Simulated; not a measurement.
# The cost of calculations on C5H15MoO5

C5H15MoO5 has 26 atoms, and is taken here with a charge of +1 and with spin multiplicity 3, which need not be its ground state. A run at the PBE0-D4/def2-TZVP level (440 basis functions) needed 1.7 min, on 4 threads of an Arm Neoverse V1. Every run below took under five minutes.

Neighbour distances: Mo–O 1.86 to 1.94 Å, C–O 1.40 to 1.41 Å, C–H 1.10 to 1.11 Å. Single points, computed with an electronic-structure code. Settings: def2-TZVP (440 functions); unrestricted; no search from other starts; core potential. Hardware for each run: 4 threads of an Arm Neoverse V1.

| Method | Energy (hartree) | Wall time | Notes |
| --- | --- | --- | --- |
| PBE-D4 | −643.31097 | 73 s | started from an earlier run |
| PBE0-D4 | −643.24450 | 1.7 min |  |
| r²SCAN0-D4 | −643.48628 | 1.9 min | started from an earlier run |

No ratio to PBE-D4 is drawn for PBE0-D4 or r²SCAN0-D4, because of different settings or a start from an earlier run.

The PBE0-D4 run was launched with `dft run in.yaml --threads 4 --pin off --events-out ev --progress --plain --max-ram 6963MiB`.

Each time is the wall time of a single run on a shared host, where other jobs can slow it. The program was a development build of December 2026, and later builds may differ in speed. Results belong to these settings; their convergence is not shown here.
